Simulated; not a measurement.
# SiHSeOF: results and run times by method

SiHSeOF (SMILES O[Si](F)=[Se]) has 5 atoms, and is taken here as neutral and with spin multiplicity 1. A run at the CCSD(T)/def2-TZVP level (153 basis functions) needed 1.9 min, on 1 thread of an Intel Xeon at 2.5 GHz (Skylake/Cascade Lake). Every run below took under five minutes.

Neighbour distances: Si–Se 2.06 Å, Si–F 1.62 Å, Si–O 1.64 Å, O–H 0.97 Å. Single points, run with an electronic-structure code. Hardware for each run: 1 thread of an Intel Xeon at 2.5 GHz (Skylake/Cascade Lake).
- PBE0 (def2-TZVPD, 189 functions; also forces): 19 s; energy −2866.36079 hartree, HOMO–LUMO gap 5.61 eV, dipole 2.84 D
- CCSD(T) (def2-TZVP, 153 functions; 16 frozen orbitals): 1.9 min; energy −2864.78087 hartree, correlation energy −0.89294 hartree

No ratio is drawn from the two times, since the runs differ in settings.

Another geometry was used too. Neighbour distances: Si–Se 2.08 Å, Si–F 1.61 Å, Si–O 1.60 Å, O–H 0.96 Å. Single point, computed with an electronic-structure code. Settings: def2-SVP (83 functions); no search from other starts. r²SCAN-D4 took 3.6 s on 1 thread of an Intel Xeon at 2.5 GHz (Skylake/Cascade Lake). Result: energy −2866.20346 hartree.

The CCSD(T)/def2-TZVP run was launched with `dft run input.yaml --threads 1 --pin off --max-ram 2610MiB --events-out events.jsonl --progress --plain --runs-dir runs`.

Each time is the wall time of a single run on a shared host, where other jobs can slow it. The times of the program are those of a development build of December 2026. Unless noted, its times include a search for a lower state from other starts. Results belong to these settings; their convergence is not shown here.
